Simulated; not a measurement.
# Timings for C5H2N4: r²SCAN, CCSD(T) and more

C5H2N4 (SMILES N#Cc1nccn1C#N) has 11 atoms, and is taken here as neutral and with spin multiplicity 1. A run at the CCSD(T)/def2-SVP level (136 basis functions) finished in 36 s, on 2 threads of an Intel Xeon Platinum 8488C (Sapphire Rapids). Every run below took under a minute.

Neighbour distances: C–N 1.16 to 1.40 Å, C–C 1.37 to 1.42 Å, C–H 1.09 Å. Single points, run with an electronic-structure code. Hardware for each run: 2 threads of an Intel Xeon Platinum 8488C (Sapphire Rapids).

| Method | Basis | Energy (hartree) | Correlation energy (hartree) | Wall time | Notes |
| --- | --- | --- | --- | --- | --- |
| MP2 | def2-TZVPP (307 functions) | −409.91454 | −1.52853 | 13 s | 9 frozen orbitals |
| CCSD(T) | def2-SVP (136 functions) | −409.25604 | −1.33521 | 36 s | 9 frozen orbitals |

No cost ratio is given, since the runs differ in settings.

Another geometry was used too. Neighbour distances: C–N 1.14 to 1.39 Å, C–C 1.37 to 1.41 Å, C–H 1.07 Å. Single point, computed with an electronic-structure code. Settings: def2-SVP (136 functions); no search from other starts. r²SCAN-D4 took 1.9 s on 2 threads of an Intel Xeon Platinum 8488C (Sapphire Rapids). Result: energy −410.13539 hartree, HOMO–LUMO gap 4.21 eV.

The CCSD(T)/def2-SVP run was launched with `dft run input.yaml --threads 2 --pin off --max-ram 5220MiB --events-out events.jsonl --progress --plain --runs-dir runs`.

Times are wall-clock times, each measured once on a shared host, where other jobs can slow it. The times of the program are those of a development build of December 2026. Unless noted, its times include a search for a lower state from other starts. Results belong to these settings; their convergence is not shown here.
